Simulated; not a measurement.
The cost of calculations on C3H9BGeO2

C3H9BGeO2 (SMILES [GeH3][CH2]C1COBO1) has 16 atoms, and is taken here as neutral and with spin multiplicity 1. A run at the CCSD(T)/def2-SVP level (161 basis functions) needed 64 s, on 4 threads of an Arm Neoverse V1.

Neighbour distances include: Ge–C 1.98 Å, C–O 1.43 to 1.44 Å, B–O 1.36 to 1.37 Å, C–C 1.52 to 1.55 Å. Single points, run with an electronic-structure code. Hardware for each run: 4 threads of an Arm Neoverse V1.

Method   Basis                       Energy (hartree)  Correlation energy (hartree)  Wall time  Notes
MP2      def2-TZVPP (360 functions)  −2370.15079       −1.33337                      13 s       15 frozen orbitals
CCSD(T)  def2-SVP (161 functions)    −2369.40332       −1.18720                      64 s       15 frozen orbitals

No ratio is drawn from the two times, since the runs differ in settings.

Another geometry was used too. Neighbour distances include: Ge–C 1.98 Å, C–O 1.41 to 1.42 Å, B–O 1.35 to 1.36 Å, C–C 1.52 to 1.54 Å. Single point, computed with an electronic-structure code. Settings: def2-SVP (161 functions); no search from other starts. r²SCAN-D4 took 2.5 s on 4 threads of an Arm Neoverse V1. Result: energy −2371.45736 hartree.

The CCSD(T)/def2-SVP run was launched with:
    dft run input.yaml --threads 4 --pin off --max-ram 7830MiB --events-out events.jsonl --progress --plain --runs-dir runs

Each time is the wall time of a single run on a shared host, where other jobs can slow it. The program was a development build of December 2026, and later builds may differ in speed. Unless noted, its times include a search for a lower state from other starts. Results belong to these settings; their convergence is not shown here.
